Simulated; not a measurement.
# The cost of calculations on Cu63O32

The system is a supercell of composition Cu63O32. A run at the r²SCAN level (95 atoms, 1×1×1 k mesh) took 14 s, on one NVIDIA H100 GPU and 4 threads of an AMD EPYC 7R13 (Zen 3).

Cell: 95 atoms, edges of 12.159 Å, angles of 60°, 13.38 Å³ per atom. Single points with forces, run with an electronic-structure code. Settings: spin-polarised; total moment held. Each run used one NVIDIA H100 GPU and 4 threads of an AMD EPYC 7R13 (Zen 3).

| Method | Basis | k mesh | Gap (eV) | Largest force (eV/Å) | Net moment (μB) | Wall time | Notes |
| --- | --- | --- | --- | --- | --- | --- | --- |
| PBE | PAW (an earlier set), 420 eV | 2×2×2 shifted | none | 0.033 | 1.00 | 53 s | started from an earlier run; also populations, field gradients and analysis of states |
| r²SCAN | PAW (an earlier set), 500 eV | 1×1×1 | none | 0.399 | 1.00 | 14 s |  |

No cost ratio is given, since the runs differ in settings.

Each time is the wall time of a single run on a shared host, where other jobs can slow it. Other jobs may have used the GPU too. The program was a development build of December 2026, and later builds may differ in speed. With spin, its times can include a search for a lower state. The 1×1×1 mesh is coarse, and a denser one would cost more. The results hold for the settings shown, and need not be converged.
